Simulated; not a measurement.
# Si2PNH10 at 2 levels of theory: results, times and hardware

Si2PNH10 has 14 atoms, and is taken here as neutral and with spin multiplicity 1. A geometry optimisation at the PBE0/def2-SVP level (118 basis functions) needed 75 s, on 2 threads of an Intel Xeon 6975P-C (Granite Rapids).

Neighbour distances at the start include: Si–Si 2.35 Å, Si–N 1.78 Å, P–H 1.40 to 1.43 Å, Si–H 1.50 Å. No bond of normal length joins Si2NH7 and PH3, which come within 2.12 Å. Geometry optimisation, computed with an electronic-structure code. Settings: def2-SVP (118 functions). PBE0 took 75 s on 2 threads of an Intel Xeon 6975P-C (Granite Rapids). Result: energy −980.31132 hartree, dipole 0.57 D.

Neighbour distances at the start include: Si–Si 2.26 Å, Si–N 1.75 Å, P–H 1.43 to 1.45 Å, Si–H 1.51 to 1.52 Å. No bond of normal length joins Si2NH7 and PH3, which come within 2.34 Å. Geometry optimisation, computed with an electronic-structure code. Settings: def2-SVP (118 functions). PBE took 32 s on 4 threads of an Arm Neoverse V1. Result: energy −980.20607 hartree, dipole 1.15 D.

The PBE0 run was launched with `dft run input.yaml --threads 2 --pin off --max-ram 3072MiB --backend cpu --events-out ev --progress --plain --runs-dir out`.

Each time is the wall time of a single run on a shared host, where other jobs can slow it. The program was a development build of December 2026, and later builds may differ in speed. Unless noted, its times include a search for a lower state from other starts. The results hold for the settings shown, and need not be converged.
